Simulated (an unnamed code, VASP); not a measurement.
# How long does r²SCAN take for Li3InO3?

The system is a periodic cell of composition Li3InO3. A run at the r²SCAN level (28 atoms, 4×4×2 k mesh) took 27 min in VASP, with 1 MPI rank on an Intel Xeon 6975P-C (Granite Rapids).

Starting cell: 28 atoms, space group P-31c, edges of 5.614, 5.614 and 10.262 Å, angles of 90°, 90° and 120°, 10.00 Å³ per atom. Relaxation of the atoms, computed with the unnamed code. Further output: populations and field gradients. Settings: plane waves to 420 eV with PAW; a 4×4×2 k mesh; no spin polarisation. PBE result: gap 3.18 eV.

Cell: 28 atoms, space group P-31c, edges of 5.614, 5.614 and 10.262 Å, angles of 90°, 90° and 120°, 10.00 Å³ per atom. Single point with forces, stress and field gradients, run with VASP 6.6.1. Settings: plane waves to 520 eV with PAW (In_d, Li_sv, O); a 4×4×2 k mesh; no spin polarisation. r²SCAN took 27 min with 1 MPI rank on an Intel Xeon 6975P-C (Granite Rapids). Result: gap 3.80 eV, largest force 0.175 eV/Å.

The time of r²SCAN includes a first step with PBE, which took 5.0 min. A busy host probably lengthened the run of r²SCAN.

Each step of the r²SCAN run was launched with `mpirun -np 1 vasp_std > vasp.out`.

Times are wall-clock times, each measured once on a shared host, where other jobs can slow it. The unnamed code was a development build of December 2026. Gaps are read on the k mesh, which can miss the band edges. The results hold for the settings shown, and need not be converged.
